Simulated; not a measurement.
# The cost of calculations on C5H8O2S

C5H8O2S (SMILES C=C(O)C(=S)C(C)O) has 16 atoms, and is taken here as neutral and with spin multiplicity 1. A run at the CCSD(T)/def2-SVP level (156 basis functions) needed 2.3 min, on 2 threads of an Intel Xeon at 2.5 GHz (Skylake/Cascade Lake). Every run below took under five minutes.

Neighbour distances include: C–S 1.65 Å, C–O 1.34 to 1.40 Å, C–C 1.36 to 1.54 Å, O–H 0.98 Å. Single points, run with an electronic-structure code. Each one ran with 2 threads of an Intel Xeon at 2.5 GHz (Skylake/Cascade Lake).

| Method | Basis | Energy (hartree) | Correlation energy (hartree) | Wall time | Notes |
| --- | --- | --- | --- | --- | --- |
| MP2 | def2-TZVPP (371 functions) | −742.83605 | −1.48162 | 65 s | 12 frozen orbitals |
| CCSD(T) | def2-SVP (156 functions) | −742.10894 | −1.29191 | 2.3 min | 12 frozen orbitals |

No cost ratio is given, since the runs differ in settings.

Another geometry was used too. Neighbour distances include: C–S 1.63 Å, C–O 1.36 to 1.39 Å, C–C 1.34 to 1.54 Å, O–H 0.97 Å. Single point, computed with an electronic-structure code. Settings: def2-SVP (156 functions); no search from other starts. r²SCAN-D4 took 6.0 s on 2 threads of an Intel Xeon at 2.5 GHz (Skylake/Cascade Lake). Result: energy −743.34939 hartree, HOMO–LUMO gap 2.29 eV.

The CCSD(T)/def2-SVP run was launched with `dft run input.yaml --threads 2 --pin off --max-ram 5220MiB --events-out events.jsonl --progress --plain --runs-dir runs`.

Each time is the wall time of a single run on a shared host, where other jobs can slow it. The times of the program are those of a development build of December 2026. Unless noted, its times include a search for a lower state from other starts. Results belong to these settings; their convergence is not shown here.
